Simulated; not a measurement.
# The cost of calculations on SiH2SF2

SiH2SF2 has 6 atoms, and is taken here as neutral and with spin multiplicity 1. A run at the CCSD(T)/def2-TZVPP level (174 basis functions) needed 23 s, on 2 threads of an Intel Xeon 6975P-C (Granite Rapids).

Neighbour distances: Si–F 1.62 Å, S–H 1.34 Å. No bond of normal length joins SiF2 and H2S, which come within 2.85 Å. Single points, computed with an electronic-structure code. Each run used 2 threads of an Intel Xeon 6975P-C (Granite Rapids).

| Method | Basis | Energy (hartree) | Correlation energy (hartree) | HOMO–LUMO gap (eV) | Wall time | Notes |
| --- | --- | --- | --- | --- | --- | --- |
| BLYP-D4 | def2-TZVPP (174 functions) | −888.78591 | – | – | 1.8 s |  |
| PBE-D4 | def2-TZVPP (174 functions) | −888.28228 | – | – | 1.7 s |  |
| B97M-V | def2-TZVPP (174 functions) | −888.53718 | – | – | 5.5 s |  |
| r²SCAN-D4 | def2-TZVPP (174 functions) | −888.64985 | – | – | 2.9 s |  |
| B3LYP-D4 | def2-TZVPP (174 functions) | −888.83665 | – | – | 2.3 s |  |
| PBE0-D4 | def2-TZVPP (174 functions) | −888.33596 | – | 6.11 | 2.3 s |  |
| ωB97M-V | def2-TZVPP (174 functions) | −888.70201 | – | – | 7.0 s |  |
| PBE-QIDH | def2-TZVPP (174 functions) | −888.13749 | – | – | 4.2 s | 12 frozen orbitals |
| MP2 | def2-QZVPP (314 functions) | −887.61864 | −0.86936 | – | 13 s | 12 frozen orbitals |
| RPA@PBE | def2-TZVPP (174 functions) | −887.92343 | −1.26148 | – | 3.5 s | 12 frozen orbitals |
| CCSD(T) | def2-TZVPP (174 functions) | −887.57235 | −0.85360 | – | 23 s | 12 frozen orbitals |

At the same numerical settings on the same kind of machine, PBE-QIDH/def2-TZVPP took about 2.4 times as long as PBE-D4/def2-TZVPP, RPA@PBE/def2-TZVPP about 2.1 times and CCSD(T)/def2-TZVPP about 13 times. No ratio to PBE-D4/def2-TZVPP is drawn for MP2/def2-QZVPP, since the runs differ in settings.

The CCSD(T)/def2-TZVPP run was launched with `dft run in.yaml --threads 2 --pin off --events-out ev --progress --plain --max-ram 4352MiB`.

Each time is the wall time of a single run on a host shared with other jobs, which makes it rough. The program was a development build of December 2026, and later builds may differ in speed. Unless noted, its times include a search for a lower state from other starts. The results hold for the settings shown, and need not be converged.
